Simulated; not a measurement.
# CH7AlO3: results and run times by method

CH7AlO3 has 12 atoms, and is taken here as neutral and with spin multiplicity 1. A run at the CCSD(T)/def2-TZVPP level (264 basis functions) needed 51 s, on 8 threads of an Intel Xeon at 2.6 GHz.

Neighbour distances: Al–O 1.69 to 1.70 Å, O–H 0.95 to 0.96 Å, C–H 1.09 Å. No bond of normal length joins AlH3O3 and CH4, which come within 2.65 Å. The geometry need not be a minimum. Single points, computed with an electronic-structure code. Each run used 8 threads of an Intel Xeon at 2.6 GHz.

| Method | Basis | Energy (hartree) | Correlation energy (hartree) | HOMO–LUMO gap (eV) | Wall time | Notes |
| --- | --- | --- | --- | --- | --- | --- |
| BLYP-D4 | def2-TZVPP (264 functions) | −510.68684 | – | – | 1.1 s |  |
| PBE-D4 | def2-TZVPP (264 functions) | −510.29387 | – | – | 1.1 s |  |
| B97M-V | def2-TZVPP (264 functions) | −510.60211 | – | – | 3.2 s |  |
| r²SCAN-D4 | def2-TZVPP (264 functions) | −510.57180 | – | – | 1.7 s |  |
| HF | STO-3G (36 functions) | −502.09542 | – | – | 0.10 s |  |
| B3LYP-D4 | def2-TZVPP (264 functions) | −510.77588 | – | – | 1.3 s |  |
| PBE0-D4 | def2-TZVPP (264 functions) | −510.32475 | – | 8.57 | 1.4 s |  |
| ωB97M-V | def2-TZVPP (264 functions) | −510.61812 | – | – | 3.3 s |  |
| B2PLYP | def2-TZVPP (264 functions) | −510.43595 | – | – | 2.5 s | 9 frozen orbitals |
| MP2 | def2-QZVPP (508 functions) | −509.87000 | −1.08362 | – | 9.0 s | 9 frozen orbitals |
| RPA@PBE | def2-TZVPP (264 functions) | −510.28948 | −1.58063 | – | 3.2 s | 9 frozen orbitals |
| CCSD(T) | def2-TZVPP (264 functions) | −509.83072 | −1.06563 | – | 51 s | 9 frozen orbitals |

With matching settings and hardware, B2PLYP/def2-TZVPP took about 2.3 times as long as PBE-D4/def2-TZVPP, RPA@PBE/def2-TZVPP about 3.0 times and CCSD(T)/def2-TZVPP about 48 times. No ratio to PBE-D4/def2-TZVPP is drawn for MP2/def2-QZVPP, since the runs differ in settings.

The CCSD(T)/def2-TZVPP run was launched with `dft run in.yaml --threads 8 --pin off --events-out ev --progress --plain --max-ram 19148MiB`.

Times are wall-clock times, each measured once on a host shared with other jobs, which makes it rough. The program was a development build of December 2026, and later builds may differ in speed. Unless noted, its times include a search for a lower state from other starts. Results belong to these settings; their convergence is not shown here.
